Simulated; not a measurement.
# Timings for ZnSiPO: HF and r²SCAN

ZnSiPO has 4 atoms, and is taken here with a charge of −1 and with spin multiplicity 1. A run at the r²SCAN-D4/def2-SVPD level (105 basis functions) finished in 8.7 s, on 1 thread of an AMD EPYC (Zen 3). Every run below took under ten seconds.

Neighbour distances include: Zn–P 2.60 Å, Zn–Si 2.35 Å, Si–P 2.29 Å, P–O 1.71 Å. Single points, computed with an electronic-structure code. Hardware for each run: 1 thread of an AMD EPYC (Zen 3).

| Method | Basis | Energy (hartree) | Wall time | Notes |
| --- | --- | --- | --- | --- |
| r²SCAN-D4 | def2-SVPD (105 functions) | −2484.87574 | 8.7 s | no search from other starts |
| HF | STO-3G (41 functions) | −2453.43678 | 7.8 s |  |

No ratio is drawn from the two times, since the runs differ in settings.

The r²SCAN-D4/def2-SVPD run was launched with `dft run input.yaml --threads 1 --pin off --max-ram 2610MiB --events-out events.jsonl --progress --plain --runs-dir runs`.

Each time is the wall time of a single run on a host shared with other jobs, which makes it rough. The program was a development build of December 2026, and later builds may differ in speed. Unless noted, its times include a search for a lower state from other starts. The results hold for the settings shown, and need not be converged.
